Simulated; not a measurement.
# How long does CCSD(T) take for C2H8S2Si?

C2H8S2Si (SMILES C[SiH2]CSS) has 13 atoms, and is taken here as neutral and with spin multiplicity 1. A run at the CCSD(T)/def2-TZVPP level (300 basis functions) finished in 5.9 min, on 4 threads of an Arm Neoverse V1. Every run below took under ten minutes.

Neighbour distances include: S–S 2.04 Å, C–S 1.82 Å, Si–C 1.87 to 1.88 Å, S–H 1.35 Å. Single points, run with an electronic-structure code. Each run used 4 threads of an Arm Neoverse V1.

| Method | Basis | Energy (hartree) | Correlation energy (hartree) | HOMO–LUMO gap (eV) | Dipole (D) | Wall time | Notes |
| --- | --- | --- | --- | --- | --- | --- | --- |
| PBE-D4 | def2-TZVPP (300 functions) | −1166.38665 | – | 4.05 | 1.45 | 4.0 s | also forces |
| r²SCAN-D4 | def2-TZVPP (300 functions) | −1166.85600 | – | 4.51 | 1.56 | 8.0 s | also forces |
| PBE0-D4 | def2-TZVPP (300 functions) | −1166.49544 | – | 6.26 | – | 6.0 s |  |
| ωB97M-V | def2-TZVPP (300 functions) | −1166.86541 | – | 10.48 | 1.50 | 20 s | also forces |
| ωB97X-V | def2-TZVPP (300 functions) | −1166.79685 | – | 10.81 | – | 14 s |  |
| B2PLYP | def2-TZVPP (300 functions) | −1166.52695 | – | – | – | 10 s | 17 frozen orbitals |
| MP2 | def2-QZVPP (564 functions) | −1165.40003 | −0.89886 | – | – | 42 s | 17 frozen orbitals |
| CCSD(T) | def2-TZVPP (300 functions) | −1165.41159 | −0.94603 | – | – | 5.9 min | 17 frozen orbitals |

On like hardware and at like settings, r²SCAN-D4/def2-TZVPP took about 2.0 times as long as PBE-D4/def2-TZVPP, and ωB97M-V/def2-TZVPP about 5.0 times. No ratio to PBE-D4/def2-TZVPP is drawn for the other higher levels, since the runs differ in settings.

The CCSD(T)/def2-TZVPP run was launched with `dft run in.yaml --threads 4 --pin off --events-out ev --progress --plain --max-ram 10444MiB`.

Each time is the wall time of a single run on a shared host, where other jobs can slow it. The program was a development build of December 2026, and later builds may differ in speed. Unless noted, its times include a search for a lower state from other starts. The results hold for the settings shown, and need not be converged.
